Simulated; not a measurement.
How long does CCSD(T) take for CH2AlKSi?

CH2AlKSi has 6 atoms, and is taken here as neutral and with spin multiplicity 1. A run at the CCSD(T)/def2-TZVP level (150 basis functions) finished in 9.6 s, on 2 threads of an Intel Xeon Platinum 8581C (Emerald Rapids).

Neighbour distances include: K–Si 3.50 Å, K–Al 3.33 Å, K–C 2.78 Å, Si–C 1.68 Å. Single points, computed with an electronic-structure code. Each one ran with 2 threads of an Intel Xeon Platinum 8581C (Emerald Rapids).

Method   Basis                       Energy (hartree)  Correlation energy (hartree)  HOMO–LUMO gap (eV)  Dipole (D)  Wall time  Notes
PBE0     def2-TZVPD (177 functions)  −1170.67455       –                             4.15                8.91        3.3 s      also forces
CCSD(T)  def2-TZVP (150 functions)   −1169.57738       −0.56699                      –                   –           9.6 s      16 frozen orbitals

No ratio is drawn from the two times, since the runs differ in settings.

The CCSD(T)/def2-TZVP run was launched with:
    dft run input.yaml --threads 2 --pin off --max-ram 4350MiB --events-out events.jsonl --progress --plain --runs-dir runs

Each time is the wall time of a single run on a shared host, where other jobs can slow it. The times of the program are those of a development build of December 2026. Unless noted, its times include a search for a lower state from other starts. Results belong to these settings; their convergence is not shown here.
